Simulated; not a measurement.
# The cost of calculations on Si47C48PH

The system is a supercell of composition Si47C48PH with a charge of +1 per cell. A run at the HSE06 level (97 atoms, 1×1×1 shifted k mesh) finished in 29 s, on one NVIDIA GB200 GPU and 8 threads of an Arm Neoverse V2. Every run below took under a minute.

Cell: 97 atoms, edges of 9.234, 10.663 and 10.076 Å, angles of 90°, 10.23 Å³ per atom. Single point with forces, populations and analysis of states, run with an electronic-structure code. Settings: plane waves to 420 eV with PAW; a 1×1×1 shifted k mesh; spin-polarised; symmetry off. HSE06 took 29 s on one NVIDIA GB200 GPU and 8 threads of an Arm Neoverse V2. Result: largest force 0.137 eV/Å.

At one k point in this cell, the results of HSE06 may be off.

Starting cell: 97 atoms, edges of 9.234, 10.663 and 10.076 Å, angles of 90°, 10.23 Å³ per atom. Its atoms' positions may differ from those above. Relaxation of the atoms, computed with an electronic-structure code. Further output: populations. Settings: plane waves to 420 eV with PAW; a 1×1×1 shifted k mesh; spin-polarised; symmetry off. PBEsol took 5.3 s on one NVIDIA GB200 GPU and 8 threads of an Arm Neoverse V2. Result: gap 0.77 eV, net moment 1.00 μB.

The HSE06 run was launched with `dft run in.yaml --threads 8 --pin off --max-ram 118750MiB --runs-dir r --events-out ev --progress --plain --backend cuda --devices 0, --max-vram 170GiB`.

Times are wall-clock times, each measured once on a host shared with other jobs, which makes it rough. Other jobs may have used the GPU too. The program was a development build of December 2026, and later builds may differ in speed. With spin, its times can include a search for a lower state. Gaps lie between the cell's highest filled and lowest empty level on the k mesh. The results hold for the settings shown, and need not be converged.
